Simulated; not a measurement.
# CH5AsOSe: results and run times by method

CH5AsOSe (SMILES CO[AsH][SeH]) has 9 atoms, and is taken here as neutral and with spin multiplicity 3, which need not be its ground state. A run at the RPA@r²SCAN/def2-mTZVPP level (140 basis functions) needed 22 s, on 4 threads of an Arm Neoverse V2. Every run below took under a minute.

Neighbour distances include: As–Se 2.38 Å, As–O 1.79 Å, C–O 1.41 Å, Se–H 1.47 Å. Single points, computed with an electronic-structure code. Settings: unrestricted. Hardware for each run: 4 threads of an Arm Neoverse V2.
- PBE-D3(BJ) (def2-TZVPP, 228 functions): 18 s; energy −4752.83378 hartree
- RPA@r²SCAN (def2-mTZVPP, 140 functions; 30 frozen orbitals; density fitting): 22 s; energy −4750.47464 hartree, correlation energy −0.96300 hartree

No ratio is drawn from the two times, since the runs differ in settings.

The RPA@r²SCAN/def2-mTZVPP run was launched with `dft run in.yaml --threads 4 --pin off --events-out ev --progress --plain --max-ram 10444MiB`.

Each time is the wall time of a single run on a host shared with other jobs, which makes it rough. The times of the program are those of a development build of December 2026. Unless noted, its times include a search for a lower state from other starts. The results hold for the settings shown, and need not be converged.
